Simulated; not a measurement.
# Timings for C4H9ClGe: r²SCAN, CCSD(T) and more

C4H9ClGe (SMILES [Cl][GeH]1[CH2]CC[CH2]1) has 15 atoms, and is taken here as neutral and with spin multiplicity 1. A run at the CCSD(T)/def2-SVP level (151 basis functions) needed 44 s, on 4 threads of an Arm Neoverse V1. Every run below took under a minute.

Neighbour distances include: Ge–Cl 2.20 Å, Ge–C 1.98 Å, C–C 1.54 Å, Ge–H 1.54 Å. Single points, run with an electronic-structure code. Each one ran with 4 threads of an Arm Neoverse V1.
- MP2 (def2-TZVPP, 340 functions; 18 frozen orbitals): 13 s; energy −2692.83651 hartree, correlation energy −1.13494 hartree
- CCSD(T) (def2-SVP, 151 functions; 18 frozen orbitals): 44 s; energy −2692.12599 hartree, correlation energy −1.01626 hartree

No ratio is drawn from the two times, since the runs differ in settings.

Another geometry was used too. Neighbour distances include: Ge–Cl 2.12 Å, Ge–C 2.00 Å, C–C 1.53 Å, Ge–H 1.53 Å. Single point, run with an electronic-structure code. Settings: def2-SVP (151 functions); no search from other starts. r²SCAN-D4 took 2.7 s on 4 threads of an Arm Neoverse V1. Result: energy −2694.44742 hartree.

The CCSD(T)/def2-SVP run was launched with `dft run input.yaml --threads 4 --pin off --max-ram 7830MiB --events-out events.jsonl --progress --plain --runs-dir runs`.

Each time is the wall time of a single run on a shared host, where other jobs can slow it. The times of the program are those of a development build of December 2026. Unless noted, its times include a search for a lower state from other starts. The results hold for the settings shown, and need not be converged.
